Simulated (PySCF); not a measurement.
# How long does PBE0 take for C4H2F6O3?

C4H2F6O3 (SMILES FC1(F)OCOC(F)(C(F)(F)F)O1) has 15 atoms, and is taken here as neutral and with spin multiplicity 1. An NMR calculation at the PBE0/pcSseg-1 level (231 basis functions) finished in 89 s in PySCF, on 1 thread of an AMD EPYC. Every run below took under five minutes.

Neighbour distances: C–F 1.31 to 1.36 Å, C–O 1.36 to 1.40 Å, C–C 1.54 Å, C–H 1.09 to 1.10 Å. NMR calculations, computed with PySCF 2.14.0 (with in-house routines). Settings: density fitting.
- PBE0 (pcSseg-1, 231 functions; continuum solvent, water): 89 s on 1 thread of an AMD EPYC; mean C shielding 73.7 ppm, mean H shielding 25.55 ppm, HOMO–LUMO gap 11.69 eV
- ωB97X-D (pcSseg-2, 496 functions): 2.5 min on 2 threads of an Intel Xeon Platinum 8488C (Sapphire Rapids); mean C shielding 69.0 ppm, mean H shielding 26.02 ppm, HOMO–LUMO gap 14.29 eV

No ratio is drawn from the two times, since the runs differ in hardware and settings.

Each time is the wall time of a single run on a host shared with other jobs, which makes it rough. The results hold for the settings shown, and need not be converged.
